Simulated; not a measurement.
The cost of calculations on Hf3Si3

Hf3Si3 has 6 atoms, and is taken here as neutral and with spin multiplicity 1. A run at the CCSD(T)/def2-SVP level (150 basis functions) needed 59 s, on 4 threads of an Arm Neoverse V2, building on an earlier run. Every run below took under a minute.

Neighbour distances: Hf–Hf 2.79 to 2.93 Å, Hf–Si 2.55 to 2.92 Å, Si–Si 2.31 to 2.57 Å. Single points, computed with an electronic-structure code. Settings: no search from other starts; core potential; started from an earlier run. Each run used 4 threads of an Arm Neoverse V2.

Method      Basis                      Energy (hartree)  Correlation energy (hartree)  HOMO–LUMO gap (eV)  Dipole (D)  Wall time  Notes
BLYP-D4     def2-TZVP (231 functions)  −1012.36608       –                             0.37                –           4.6 s
PBE-D4      def2-TZVP (231 functions)  −1012.08822       –                             0.37                6.25        5.5 s      also forces
r²SCAN-D4   def2-TZVP (231 functions)  −1012.39507       –                             0.57                –           12 s
PBE0-D4     def2-TZVP (231 functions)  −1012.01804       –                             1.68                –           9.5 s
r²SCANh-D4  def2-TZVP (231 functions)  −1012.32748       –                             1.07                –           14 s
CCSD(T)     def2-SVP (150 functions)   −1009.71030       −1.12635                      –                   –           59 s       15 frozen orbitals

No ratio to PBE-D4/def2-TZVP is drawn for the higher levels, since the runs differ in settings. The T1 diagnostic reaches 0.055, so coupled cluster is less dependable here than usual.

The CCSD(T)/def2-SVP run was launched with:
    dft run in.yaml --threads 4 --pin off --events-out ev --progress --plain --max-ram 4787MiB

Times are wall-clock times, each measured once on a host shared with other jobs, which makes it rough. The times of the program are those of a development build of December 2026. The results hold for the settings shown, and need not be converged.
